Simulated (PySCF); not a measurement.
CHBrCl: results and run times by method

CHBrCl (SMILES Cl[CH-]Br) has 4 atoms, and is taken here with a charge of −1 and with spin multiplicity 3, which need not be its ground state. A run at the CCSDT/STO-3G level (33 basis functions) took 5.7 s in PySCF, on 1 thread of an Arm Neoverse V1.

Neighbour distances: C–Br 2.03 Å, C–Cl 1.84 Å, C–H 1.12 Å. Single points, computed with PySCF 2.14.0. Settings: STO-3G (33 functions); unrestricted. Hardware for each run: 1 thread of an Arm Neoverse V1.

Method   Energy (hartree)  Correlation energy (hartree)  Wall time  Notes
PBE      −3038.43392       –                             8.1 s
SVWN5    −3033.46721       –                             4.5 s
r²SCAN   −3039.20338       –                             13 s
B3LYP    −3039.11294       –                             11 s
M06-2X   −3039.17397       –                             17 s
PBE0     −3038.73889       –                             8.1 s
B2PLYP   −3038.56363       –                             9.0 s      15 frozen orbitals
MP2      −3036.96484       −0.03552                      1.1 s      15 frozen orbitals
CISD     −3036.97891       −0.04959                      1.2 s      15 frozen orbitals
CCSD(T)  −3036.98065       −0.05133                      1.3 s      15 frozen orbitals
CCSDT    −3036.98100       −0.05168                      5.7 s      15 frozen orbitals

At the same numerical settings on the same kind of machine, PBE0 took about as long as PBE, B2PLYP about 1.1 times as long and CCSDT about 0.70 times as long. A ratio under one can come from fewer iterations or a quieter host. No ratio to PBE is drawn for MP2, CISD or CCSD(T), because of a very short run. The highest filled level lies above zero in at least one run, where the extra charge is then held only by the finite basis. CCSDT lies 0.35 millihartree below CCSD(T).

The CCSDT run was launched with:
    OMP_NUM_THREADS=1 python input.py

Each time is the wall time of a single run on a shared host, where other jobs can slow it. Results belong to these settings; their convergence is not shown here.
